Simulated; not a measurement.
# The cost of calculations on C5H5ClF2

C5H5ClF2 (SMILES C=CC(F)=C(Cl)CF) has 13 atoms, and is taken here as neutral and with spin multiplicity 1. A run at the CCSD(T)/def2-SVP level (141 basis functions) needed 34 s, on 4 threads of an Arm Neoverse V2.

Neighbour distances: C–Cl 1.74 Å, C–F 1.35 to 1.39 Å, C–C 1.35 to 1.50 Å, C–H 1.10 to 1.11 Å. Single points, computed with an electronic-structure code. Each one ran with 4 threads of an Arm Neoverse V2.
- MP2 (def2-TZVPP, 329 functions; 12 frozen orbitals): 9.3 s; energy −852.22515 hartree, correlation energy −1.48635 hartree
- CCSD(T) (def2-SVP, 141 functions; 12 frozen orbitals): 34 s; energy −851.37346 hartree, correlation energy −1.25696 hartree

No ratio is drawn from the two times, since the runs differ in settings.

Another geometry was used too. Neighbour distances: C–Cl 1.73 Å, C–F 1.35 to 1.36 Å, C–C 1.33 to 1.50 Å, C–H 1.08 to 1.10 Å. Single point, computed with an electronic-structure code. Settings: def2-SVP (141 functions); no search from other starts. r²SCAN-D4 took 1.9 s on 4 threads of an Arm Neoverse V2. Result: energy −852.69954 hartree.

The CCSD(T)/def2-SVP run was launched with `dft run input.yaml --threads 4 --pin off --max-ram 7830MiB --events-out events.jsonl --progress --plain --runs-dir runs`.

Times are wall-clock times, each measured once on a shared host, where other jobs can slow it. The times of the program are those of a development build of December 2026. Unless noted, its times include a search for a lower state from other starts. Results belong to these settings; their convergence is not shown here.
